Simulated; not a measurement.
# Zr15PtS32: results and run times by method

The system is a slab of composition Zr15PtS32. A run at the HSE06 level (48 atoms, 1×1×1 k mesh) needed 9.6 min, on 7 threads of an Arm Neoverse V2.

Cell: 48 atoms, edges of 14.531, 14.531 and 18.000 Å, angles of 90°, 90° and 120°. Single points with forces, populations and analysis of states, run with an electronic-structure code. Settings: a 1×1×1 k mesh; no spin polarisation. Each run used 7 threads of an Arm Neoverse V2.

| Method | Basis | Gap (eV) | Largest force (eV/Å) | Wall time |
| --- | --- | --- | --- | --- |
| r²SCAN | PAW, 500 eV | 1.43 | 0.206 | 70 s |
| HSE06 | PAW, 420 eV | 1.94 | 0.100 | 9.6 min |

No cost ratio is given, since the runs differ in settings.

Times are wall-clock times, each measured once on a host shared with other jobs, which makes it rough. The times of the program are those of a development build of December 2026. Gaps lie between the cell's highest filled and lowest empty level on the k mesh. The results hold for the settings shown, and need not be converged.
